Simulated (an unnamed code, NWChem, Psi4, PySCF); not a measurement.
What PBE and CCSD(T) cost for C3H6O3

C3H6O3 has 12 atoms, and is taken here with a charge of +1 and with spin multiplicity 2. A run at the CCSD(T)/def2-SVP level (114 basis functions) took 4.1 min in the unnamed code, on 1 thread of an Intel Xeon 6975P-C (Granite Rapids). Every run below took under five minutes.

Neighbour distances: C–O 1.40 to 1.41 Å, C–H 1.09 to 1.10 Å. Single points, computed with the unnamed code. Settings: def2-SVP (114 functions); unrestricted.

Method   Energy (hartree)  Correlation energy (hartree)  Wall time  Hardware                                       Notes
BLYP     −342.86585        –                             20 s       1 thread, Intel Xeon 6975P-C (Granite Rapids)
PBE      −342.57787        –                             16 s       1 thread, Intel Xeon 6975P-C (Granite Rapids)
r²SCAN   −342.77245        –                             22 s       1 thread, Intel Xeon 6975P-C (Granite Rapids)
HF       −341.04053        –                             11 s       1 thread, Intel Xeon 6975P-C (Granite Rapids)
B3LYP    −342.94454        –                             16 s       1 thread, Intel Xeon 6975P-C (Granite Rapids)
PBE0     −342.57093        –                             18 s       1 thread, Intel Xeon 6975P-C (Granite Rapids)
ωB97M-V  −342.81062        –                             2.2 min    1 thread, Intel Xeon 6975P-C (Granite Rapids)
B2PLYP   −342.60347        –                             20 s       1 thread, Intel Xeon 6975P-C (Granite Rapids)  6 frozen orbitals
MP2      −341.94739        −0.90686                      16 s       1 thread, Intel Xeon 6975P-C (Granite Rapids)  6 frozen orbitals
RPA@PBE  −342.44977        −1.51082                      28 s       1 thread, Arm Neoverse V2                      6 frozen orbitals
CCSD(T)  −342.03870        −0.99817                      4.1 min    1 thread, Intel Xeon 6975P-C (Granite Rapids)  6 frozen orbitals

No ratio to PBE is drawn for the higher levels, because of different hardware or settings or searches for a lower state. MP2 gives 91 % of the correlation energy of CCSD(T).

The geometry is the same as above. Single points, computed with Psi4 1.11. Settings: def2-SVP (114 functions); unrestricted.

Method  Energy (hartree)  Correlation energy (hartree)  Notes
PBE     −342.57787        –
r²SCAN  −342.77247        –                             also forces
HF      −340.99196        –                             also forces
TPSSh   −342.96853        –
B2PLYP  −342.60341        –                             6 frozen orbitals; density fitting for correlation
MP2     −341.97045        −0.97849                      6 frozen orbitals
MP3     −341.98627        −0.99432                      6 frozen orbitals

No ratio to PBE is drawn for the higher levels, since the runs differ in hardware or settings.

The geometry is the same as above. Single points, computed with PySCF 2.14.0. Settings: def2-SVP (114 functions); unrestricted. Each run used 1 thread of an Arm Neoverse V1.

Method  Energy (hartree)  Notes
revPBE  −342.85849
r²SCAN  −342.77245
PBE0    −342.57093
B2PLYP  −342.60347        6 frozen orbitals

The geometry is the same as above. Single points, computed with NWChem 7.3.0. Settings: def2-SVP (114 functions); unrestricted.

Method  Energy (hartree)  Correlation energy (hartree)  Notes
revPBE  −342.85849        –
r²SCAN  −342.77244        –
HF      −341.04053        –
PBE0    −342.57093        –
B2PLYP  −342.60347        –                             6 frozen orbitals
MP2     −341.94739        −0.90686                      6 frozen orbitals

The CCSD(T) run was launched with:
    dft run job.yaml --threads 1 --pin off --max-ram 3480MiB --events-out events.jsonl --progress --plain --runs-dir runs

Times are wall-clock times, each measured once on a shared host, where other jobs can slow it. The times of the unnamed code are those of a development build of December 2026. Unless noted, its times include a search for a lower state from other starts. The results hold for the settings shown, and need not be converged.
